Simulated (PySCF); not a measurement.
# How long does ωB97X take for C6H11?

C6H11 (SMILES CC=[C+]CCC) has 17 atoms, and is taken here with a charge of +1 and with spin multiplicity 1. A run at the ωB97X-D3(BJ)/def2-TZVP level (252 basis functions) needed 14 s in PySCF, on 1 thread of an Arm Neoverse V1.

Neighbour distances: C–C 1.28 to 1.53 Å, C–H 1.10 to 1.12 Å. TDDFT calculation with polarisability, computed with PySCF 2.14.0 (with in-house routines). Settings: def2-SVPD (208 functions); density fitting. CAM-B3LYP (6 singlets) took 26 s on 1 thread of an Arm Neoverse V1. Result: lowest singlet excitation 3.01 eV, HOMO–LUMO gap 7.56 eV.

The geometry is the same as above. Single point, run with PySCF 2.14.0 (with in-house routines). Settings: def2-TZVP (252 functions); density fitting. ωB97X-D3(BJ) took 14 s on 1 thread of an Arm Neoverse V1. Result: energy −235.12610 hartree, HOMO–LUMO gap 9.70 eV.

Each time is the wall time of a single run on a host shared with other jobs, which makes it rough. The results hold for the settings shown, and need not be converged.
